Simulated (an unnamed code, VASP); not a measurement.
# Zn16Se6S10 at 2 levels of theory: results, times and hardware

The system is an interface cell of composition Zn16Se6S10. A run at the HSE06+SOC level (32 atoms, 4×3×1 k mesh) took 2.5 min in the unnamed code, on one NVIDIA GB200 GPU and 8 threads of an Arm Neoverse V2.

Cell: 32 atoms, edges of 3.787, 5.356 and 31.395 Å, angles of 90°. Single point with forces, populations and analysis of states, computed with the unnamed code. Settings: plane waves to 420 eV with PAW; a 4×3×1 k mesh; noncollinear spin. HSE06+SOC took 2.5 min on one NVIDIA GB200 GPU and 8 threads of an Arm Neoverse V2. Result: gap 2.47 eV, largest force 0.038 eV/Å.

The cell is the same as above. Single point with forces, stress and fields on a grid, computed with VASP 6.6.1. Settings: plane waves to 400 eV with PAW (S, Se, Zn); a 6×4×1 k mesh; no spin polarisation; PBEsol with 1 MPI rank on an AMD EPYC (Zen 5). Result: gap 1.27 eV, largest force 0.013 eV/Å.

The HSE06+SOC run was launched with `dft run in.yaml --threads 8 --pin off --max-ram 118750MiB --runs-dir r --events-out ev --progress --plain --backend cuda --devices 0, --max-vram 170GiB`.

Times are wall-clock times, each measured once on a host shared with other jobs, which makes it rough. Other jobs may have used the GPU too. The times of the unnamed code are those of a development build of December 2026. With spin, its times can include a search for a lower state. Gaps lie between the cell's highest filled and lowest empty level on the k mesh. The results hold for the settings shown, and need not be converged.
